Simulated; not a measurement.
# What PBE and PBE0 cost for P3Se7

P3Se7 has 10 atoms, and is taken here as neutral and with spin multiplicity 2. A run at the PBE0-D4/def2-SVP level (278 basis functions) needed 95 s, on 6 threads of an Intel Xeon at 2.5 GHz, building on an earlier run. Every run below took under five minutes.

Neighbour distances: Se–Se 2.32 to 2.91 Å, P–Se 2.10 to 2.35 Å, P–P 2.28 Å. Single points, run with an electronic-structure code. Settings: unrestricted; no search from other starts. Hardware for each run: 6 threads of an Intel Xeon at 2.5 GHz.

| Method | Basis | Energy (hartree) | Dipole (D) | Wall time | Notes |
| --- | --- | --- | --- | --- | --- |
| PBE-D4 | def2-SVP (278 functions) | −17829.84147 | 2.37 | 21 s | started from an earlier run; also forces |
| r²SCAN-D4 | def2-SVP (278 functions) | −17832.66606 | – | 57 s | started from an earlier run |
| HF | 6-31G (228 functions) | −17818.41024 | – | 52 s |  |
| B3LYP-D4 | 6-31G (228 functions) | −17832.65448 | – | 57 s |  |
| PBE0-D4 | def2-SVP (278 functions) | −17830.41534 | – | 95 s | started from an earlier run |

On like hardware and at like settings, B3LYP-D4/6-31G took about 1.1 times as long as HF/6-31G. No ratio to HF/6-31G is drawn for PBE0-D4/def2-SVP, since the runs differ in settings.

The PBE0-D4/def2-SVP run was launched with `dft run in.yaml --threads 6 --pin off --events-out ev --progress --plain --max-ram 7833MiB`.

Times are wall-clock times, each measured once on a shared host, where other jobs can slow it. The times of the program are those of a development build of December 2026. Results belong to these settings; their convergence is not shown here.
